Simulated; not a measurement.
AlBNH at 11 levels of theory: results, times and hardware

AlBNH has 4 atoms, and is taken here with a charge of +1 and with spin multiplicity 2. A run at the BCCD/cc-pVDZ level (51 basis functions) needed 74 s, on 1 thread of an Arm Neoverse V2.

Neighbour distances: Al–N 1.66 Å, Al–B 2.04 Å, N–H 1.01 Å. Single points, run with an electronic-structure code. Each run used 1 thread of an Arm Neoverse V2.

Method         Basis                   Energy (hartree)  Correlation energy (hartree)  Wall time  Notes
PBE            cc-pVDZ (51 functions)  −321.88212        –                             13 s       unrestricted
r²SCAN         cc-pVDZ (51 functions)  −322.05338        –                             33 s       unrestricted
HF             cc-pVDZ (51 functions)  −321.20984        –                             4.9 s      unrestricted
HSE06          cc-pVDZ (51 functions)  −321.89436        –                             16 s       unrestricted
PBE0           cc-pVDZ (51 functions)  −321.90418        –                             12 s       unrestricted
ωB97M-V        cc-pVDZ (51 functions)  −322.06807        –                             43 s       unrestricted
PBE-QIDH       cc-pVDZ (51 functions)  −321.77485        –                             11 s       7 frozen orbitals; unrestricted
MP2            6-31G* (51 functions)   −321.40026        −0.21137                      4.5 s      no frozen orbitals; unrestricted
RPA@PBE        cc-pVDZ (51 functions)  −321.59494        −0.48007                      12 s       7 frozen orbitals; unrestricted
MRCISD+Q(9,9)  cc-pVDZ (51 functions)  −321.45243        –                             36 s       frozen core; restricted open-shell
BCCD           cc-pVDZ (51 functions)  −321.44325        −0.23341                      74 s       7 frozen orbitals; unrestricted; also forces

No ratio to PBE/cc-pVDZ is drawn for the higher levels, because of different settings or searches for a lower state. ⟨S²⟩ of the unrestricted determinant reaches 1.75, against 0.75 for a pure spin state. The T1 diagnostic reaches 0.059, so coupled cluster is less dependable here than usual.

The BCCD/cc-pVDZ run was launched with:
    dft run in.yaml --threads 1 --pin off --events-out ev --progress --plain --max-ram 2393MiB

Each time is the wall time of a single run on a host shared with other jobs, which makes it rough. The program was a development build of December 2026, and later builds may differ in speed. Unless noted, its times include a search for a lower state from other starts. Results belong to these settings; their convergence is not shown here.
